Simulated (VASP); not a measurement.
# How long does r²SCAN take for CsDyF3?

The system is a crystal of composition CsDyF3. A run at the r²SCAN+U level (5 atoms, 4×4×4 k mesh) finished in 7.7 min in VASP, with 1 MPI rank on an Intel Xeon 6975P-C (Granite Rapids). Every run below took under ten minutes.

Cell: 5 atoms, space group Pm-3m, edges of 4.695 Å, angles of 90°, 20.70 Å³ per atom. Single point with populations, run with VASP 6.6.1. Settings: plane waves to 800 eV with PAW (Cs_sv, Dy, F); a 4×4×4 k mesh; spin-polarised. r²SCAN+U (U = 4 eV on Dy) took 7.7 min with 1 MPI rank on an Intel Xeon 6975P-C (Granite Rapids). Result: no gap, pressure −0.4 GPa, net moment 4.32 μB.

The time of r²SCAN+U includes a first step with PBE, which took 2.9 min.

Another cell: 5 atoms, space group Pm-3m, edges of 4.837 Å, angles of 90°, 22.63 Å³ per atom. Single point with populations, computed with VASP 6.6.1. Settings: plane waves to 600 eV with PAW (Cs_sv, Dy, F); a 4×4×4 k mesh; spin-polarised. PBE+U (U = 5.25 eV on Dy) took 3.0 min with 1 MPI rank on an Intel Xeon Platinum 8488C (Sapphire Rapids). Result: no gap, pressure −2.0 GPa, net moment 4.26 μB.

Each step of the r²SCAN+U run was launched with `mpirun -np 1 vasp_std > vasp.out`.

Times are wall-clock times, each measured once on a host shared with other jobs, which makes it rough. Some runs may not have reached the lowest state. The results hold for the settings shown, and need not be converged.
